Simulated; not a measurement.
# KCoF3 at 2 levels of theory: results, times and hardware

The system is a crystal of composition KCoF3. A run at the r²SCAN level (10 atoms, 8×8×4 k mesh) finished in 6.8 min, on 1 thread of an Arm Neoverse V2. Every run below took under ten minutes.

Cell: 10 atoms, space group P4/mmm, edges of 3.996, 5.882 and 8.318 Å, angles of 45°, 90° and 90°, 13.82 Å³ per atom. Single points with forces, stress, bands on a path, DOS, Bader charges, populations and fields on a grid, computed with an electronic-structure code. Settings: an 8×8×4 k mesh; spin-polarised. Each run used 1 thread of an Arm Neoverse V2.

| Method | Basis | Gap (eV) | Pressure (GPa) | Wall time | Notes |
| --- | --- | --- | --- | --- | --- |
| PBE | PAW, 420 eV | none | 0.0 | 4.4 min | started from an earlier run |
| r²SCAN | PAW, 500 eV | 1.11 | −2.9 | 6.8 min |  |

No cost ratio is given, since the runs differ in settings.

The r²SCAN run was launched with `dft run input.yaml --threads 1 --pin off --max-ram 2560MiB --backend cpu --events-out ev --progress --plain --runs-dir out`.

Times are wall-clock times, each measured once on a shared host, where other jobs can slow it. The program was a development build of December 2026, and later builds may differ in speed. With spin, its times can include a search for a lower state. Gaps are read on the k mesh, which can miss the band edges. Some runs may not have reached the lowest state. The results hold for the settings shown, and need not be converged.
